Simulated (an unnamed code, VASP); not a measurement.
The cost of calculations on In3GaAs4

The system is a crystal of composition In3GaAs4. A run at the HSE06 level (8 atoms, 4×4×2 k mesh) took 2.8 min in the unnamed code, on 4 threads of an Arm Neoverse V2.

Cell: 8 atoms, space group P-4m2, edges of 4.237, 4.237 and 12.029 Å, angles of 90°, 26.99 Å³ per atom. Single points with forces, stress and bands on a path, computed with the unnamed code. Settings: no spin polarisation. Each run used 4 threads of an Arm Neoverse V2.

Method  Basis        k mesh  Gap (eV)  Pressure (GPa)  Largest force (eV/Å)  Wall time
PBE     PAW, 420 eV  6×6×2   none      2.2             0.005                 21 s
r²SCAN  PAW, 500 eV  6×6×2   0.16      0.0             0.001                 16 s
HSE06   PAW, 420 eV  4×4×2   0.49      0.1             0.036                 2.8 min

No ratio to PBE is drawn for r²SCAN or HSE06, since the runs differ in settings.

Starting cell: 8 atoms, space group P-4m2, edges of 4.296, 4.296 and 12.182 Å, angles of 90°, 28.11 Å³ per atom. Relaxation of cell and atoms, computed with VASP 6.6.1. Settings: plane waves to 550 eV with PAW (As, Ga_d, In_d); a 6×6×2 k mesh; no spin polarisation; r²SCAN. Result: relaxed volume 27.00 Å³/atom, gap 0.16 eV.

The HSE06 run was launched with:
    dft run input.yaml --threads 4 --pin off --max-ram 6451MiB --backend cpu --events-out ev --progress --plain --runs-dir out

Each time is the wall time of a single run on a shared host, where other jobs can slow it. The unnamed code was a development build of December 2026, and later builds may differ in speed. Gaps are read on the k mesh, which can miss the band edges. The results hold for the settings shown, and need not be converged.
